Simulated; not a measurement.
# The cost of calculations on C4H3F3

C4H3F3 (SMILES FC=CC=C(F)F) has 10 atoms, and is taken here as neutral and with spin multiplicity 3, which need not be its ground state. A run at the B2GP-PLYP/cc-pVTZ level (252 basis functions) finished in 36 s, on 4 threads of an Arm Neoverse V1.

Neighbour distances: C–F 1.31 to 1.34 Å, C–C 1.32 to 1.44 Å, C–H 1.08 Å. Single points with forces, computed with an electronic-structure code. Each run used 4 threads of an Arm Neoverse V1.

| Method | Basis | Energy (hartree) | Dipole (D) | Wall time | Notes |
| --- | --- | --- | --- | --- | --- |
| SVWN5 | def2-mTZVP (142 functions) | −450.46169 | 1.03 | 3.7 s | unrestricted |
| HF | aug-pcseg-2 (391 functions) | −451.52768 | 1.47 | 12 s | restricted open-shell; density fitting |

No cost ratio is given, since the runs differ in settings.

Another geometry was used too. Neighbour distances: C–F 1.25 to 1.39 Å, C–C 1.31 to 1.53 Å, C–H 0.97 to 1.10 Å. The geometry need not be a minimum. Single point with forces, run with an electronic-structure code. Settings: cc-pVTZ (252 functions); unrestricted. B2GP-PLYP (7 frozen orbitals) took 36 s on 4 threads of an Arm Neoverse V1. Result: energy −453.33383 hartree.

The B2GP-PLYP/cc-pVTZ run was launched with `dft run in.yaml --threads 4 --pin off --events-out ev --progress --plain --max-ram 10444MiB`.

Times are wall-clock times, each measured once on a shared host, where other jobs can slow it. The program was a development build of December 2026, and later builds may differ in speed. Unless noted, its times include a search for a lower state from other starts. Results belong to these settings; their convergence is not shown here.
